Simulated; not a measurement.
# The cost of calculations on ZnN2H3SF

ZnN2H3SF has 8 atoms, and is taken here as neutral and with spin multiplicity 1. A run at the CCSD(T)/def2-SVP level (106 basis functions) finished in 20 s, on 2 threads of an Arm Neoverse V1.

Neighbour distances include: Zn–S 2.45 Å, Zn–F 1.88 Å, N–S 1.64 Å, N–N 1.26 Å. Single points, run with an electronic-structure code. Each one ran with 2 threads of an Arm Neoverse V1.

| Method | Basis | Energy (hartree) | Correlation energy (hartree) | Wall time | Notes |
| --- | --- | --- | --- | --- | --- |
| MP2 | def2-TZVPP (241 functions) | −2387.17699 | −1.68887 | 9.9 s | 13 frozen orbitals |
| CCSD(T) | def2-SVP (106 functions) | −2385.91614 | −1.07027 | 20 s | 13 frozen orbitals |

No ratio is drawn from the two times, since the runs differ in settings.

Another geometry was used too. Neighbour distances include: Zn–S 2.57 Å, Zn–F 1.75 Å, N–S 1.58 Å, N–N 1.28 Å. Single point, run with an electronic-structure code. Settings: def2-SVP (106 functions); no search from other starts. r²SCAN-D4 took 2.4 s on 2 threads of an Arm Neoverse V1. Result: energy −2388.03359 hartree.

The CCSD(T)/def2-SVP run was launched with `dft run input.yaml --threads 2 --pin off --max-ram 4350MiB --events-out events.jsonl --progress --plain --runs-dir runs`.

Each time is the wall time of a single run on a host shared with other jobs, which makes it rough. The program was a development build of December 2026, and later builds may differ in speed. Unless noted, its times include a search for a lower state from other starts. Results belong to these settings; their convergence is not shown here.
